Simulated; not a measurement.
Timings for C8Y: BLYP, CCSD(T) and more

C8Y has 9 atoms, and is taken here with a charge of +1 and with spin multiplicity 1. A run at the CCSD(T)/def2-SVP level (143 basis functions) took 35 s, on 4 threads of an Arm Neoverse V2, building on an earlier run. Every run below took under a minute.

Neighbour distances: Y–C 2.13 to 2.14 Å, C–C 1.23 to 1.43 Å. Single points, run with an electronic-structure code. Settings: no search from other starts; core potential; started from an earlier run. Hardware for each run: 4 threads of an Arm Neoverse V2.

Method        Basis                      Energy (hartree)  Correlation energy (hartree)  HOMO–LUMO gap (eV)  Wall time  Notes
BLYP-D4       def2-TZVP (288 functions)  −342.59039        –                             0.83                4.2 s
revPBE-D4     def2-TZVP (288 functions)  −342.67926        –                             0.77                3.4 s
r²SCAN-D4     def2-TZVP (288 functions)  −342.50715        –                             0.91                7.0 s
CAM-B3LYP-D4  def2-TZVP (288 functions)  −342.43934        –                             4.01                8.0 s
PBE0-D4       def2-TZVP (288 functions)  −342.28513        –                             2.32                7.5 s
MP2           def2-TZVP (288 functions)  −341.70815        −1.39712                      –                   8.0 s      8 frozen orbitals
CCSD(T)       def2-SVP (143 functions)   −341.20338        −1.23877                      –                   35 s       8 frozen orbitals

No ratio to BLYP-D4/def2-TZVP is drawn for the higher levels, because of different settings or a start from an earlier run.

The CCSD(T)/def2-SVP run was launched with:
    dft run in.yaml --threads 4 --pin off --events-out ev --progress --plain --max-ram 4787MiB

Each time is the wall time of a single run on a shared host, where other jobs can slow it. The times of the program are those of a development build of December 2026. Results belong to these settings; their convergence is not shown here.
